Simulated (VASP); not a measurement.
# K3Ag at 3 levels of theory: results, times and hardware

The system is a crystal of composition K3Ag. A run at the r²SCAN level (4 atoms, 5×5×5 k mesh) took 2.4 min in VASP, with 1 MPI rank on an Intel Xeon Platinum 8375C (Ice Lake). Every run below took under five minutes.

Cell: 4 atoms, space group Pm-3m, edges of 5.778 Å, angles of 90°, 48.22 Å³ per atom. Single points, run with VASP 6.6.1. Settings: no spin polarisation.
- LDA (plane waves to 500 eV with PAW (Ag, K_sv); 7×7×7 mesh; also fields on a grid): 2.0 min with 1 MPI rank on an Intel Xeon Platinum 8259CL (Cascade Lake); no gap, pressure −1.1 GPa
- PBEsol (plane waves to 500 eV with PAW (Ag, K_sv); 5×5×5 mesh): 30 s with 1 MPI rank on an Intel Xeon Platinum 8375C (Ice Lake); no gap, pressure −0.4 GPa
- r²SCAN (plane waves to 550 eV with PAW (Ag, K_sv); 5×5×5 mesh): 2.4 min with 1 MPI rank on an Intel Xeon Platinum 8375C (Ice Lake); no gap, pressure −0.2 GPa

No ratio to LDA is drawn for r²SCAN, since the runs differ in hardware and settings. The time of r²SCAN includes a first step with PBE, which took 36 s.

Each step of the r²SCAN run was launched with `mpirun -np 1 vasp_std > vasp.out`.

Times are wall-clock times, each measured once on a host shared with other jobs, which makes it rough. The results hold for the settings shown, and need not be converged.
